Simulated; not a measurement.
# The cost of calculations on BSiH4OCl3

BSiH4OCl3 has 10 atoms, and is taken here as neutral and with spin multiplicity 1. A run at the r²SCAN-D4/def2-SVP level (120 basis functions) took 4.2 s, on 2 threads of an Intel Xeon Platinum 8175M (Skylake).

Neighbour distances include: Si–Cl 2.02 to 2.60 Å, B–Cl 1.93 Å, B–Si 1.95 Å, O–H 0.96 Å. No bond of normal length joins BSiH2Cl3 and H2O, which come within 2.47 Å. Single points, run with an electronic-structure code. Each run used 2 threads of an Intel Xeon Platinum 8175M (Skylake).

| Method | Basis | Energy (hartree) | HOMO–LUMO gap (eV) | Wall time | Notes |
| --- | --- | --- | --- | --- | --- |
| r²SCAN-D4 | def2-SVP (120 functions) | −1771.91869 | 4.83 | 4.2 s | no search from other starts |
| HF | STO-3G (50 functions) | −1749.98110 | – | 0.63 s |  |

No cost ratio is given, since the runs differ in settings.

The r²SCAN-D4/def2-SVP run was launched with `dft run input.yaml --threads 2 --pin off --max-ram 5220MiB --events-out events.jsonl --progress --plain --runs-dir runs`.

Times are wall-clock times, each measured once on a shared host, where other jobs can slow it. The program was a development build of December 2026, and later builds may differ in speed. Unless noted, its times include a search for a lower state from other starts. The results hold for the settings shown, and need not be converged.
